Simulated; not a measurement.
# Timings for AuCu2: BLYP, CCSD(T) and more

AuCu2 has 3 atoms, and is taken here as neutral and with spin multiplicity 2. A run at the CCSD(T)/def2-TZVP level (130 basis functions) finished in 35 s, on 4 threads of an Arm Neoverse V2, building on an earlier run.

Neighbour distances: Au–Cu 2.54 Å, Cu–Cu 2.33 Å. Single points, computed with an electronic-structure code. Settings: def2-TZVP (130 functions); unrestricted; no search from other starts; core potential; started from an earlier run. Each one ran with 4 threads of an Arm Neoverse V2.

| Method | Energy (hartree) | Correlation energy (hartree) | Wall time | Notes |
| --- | --- | --- | --- | --- |
| BLYP-D4 | −3417.01306 | – | 3.3 s |  |
| revPBE-D4 | −3416.71625 | – | 2.7 s |  |
| r²SCAN-D4 | −3416.84531 | – | 7.0 s |  |
| PBE0-D4 | −3416.31800 | – | 4.6 s |  |
| r²SCAN0-D4 | −3416.67310 | – | 8.5 s |  |
| r²SCANh-D4 | −3416.77484 | – | 8.5 s |  |
| PBE-QIDH | −3415.54993 | – | 6.5 s | 18 frozen orbitals |
| RPA@PBE | −3414.15576 | −1.59771 | 5.5 s | 18 frozen orbitals |
| CCSD(T) | −3413.85837 | −1.18189 | 35 s | 18 frozen orbitals |

No ratio to BLYP-D4 is drawn for the higher levels, because of different settings or a start from an earlier run.

The CCSD(T) run was launched with `dft run in.yaml --threads 4 --pin off --events-out ev --progress --plain --max-ram 3916MiB`.

Each time is the wall time of a single run on a shared host, where other jobs can slow it. The program was a development build of December 2026, and later builds may differ in speed. Results belong to these settings; their convergence is not shown here.
